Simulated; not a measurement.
# What PBE and CCSD(T) cost for CH5SSi

CH5SSi has 8 atoms, and is taken here with a charge of +1 and with spin multiplicity 1. A run at the CCSD(T)/def2-TZVPP level (185 basis functions) needed 33 s, on 2 threads of an Arm Neoverse V1.

Neighbour distances: Si–S 2.27 Å, C–S 1.61 Å, Si–H 1.47 to 1.48 Å, C–H 1.09 Å. Single points, run with an electronic-structure code. Settings: def2-TZVPP (185 functions). Hardware for each run: 2 threads of an Arm Neoverse V1.
- PBE-D4: 2.1 s; energy −728.15189 hartree
- r²SCAN-D4: 4.5 s; energy −728.44686 hartree
- B3LYP-D4: 2.6 s; energy −728.58079 hartree
- PBE0-D4: 2.7 s; energy −728.21680 hartree, HOMO–LUMO gap 5.84 eV
- ωB97M-V: 9.5 s; energy −728.45363 hartree
- CCSD(T) (11 frozen orbitals): 33 s; energy −727.51991 hartree, correlation energy −0.51680 hartree

On like hardware and at like settings, r²SCAN-D4 took about 2.2 times as long as PBE-D4, ωB97M-V about 4.6 times and CCSD(T) about 16 times.

The CCSD(T) run was launched with `dft run in.yaml --threads 2 --pin off --events-out ev --progress --plain --max-ram 4352MiB`.

Each time is the wall time of a single run on a shared host, where other jobs can slow it. The program was a development build of December 2026, and later builds may differ in speed. Unless noted, its times include a search for a lower state from other starts. The results hold for the settings shown, and need not be converged.
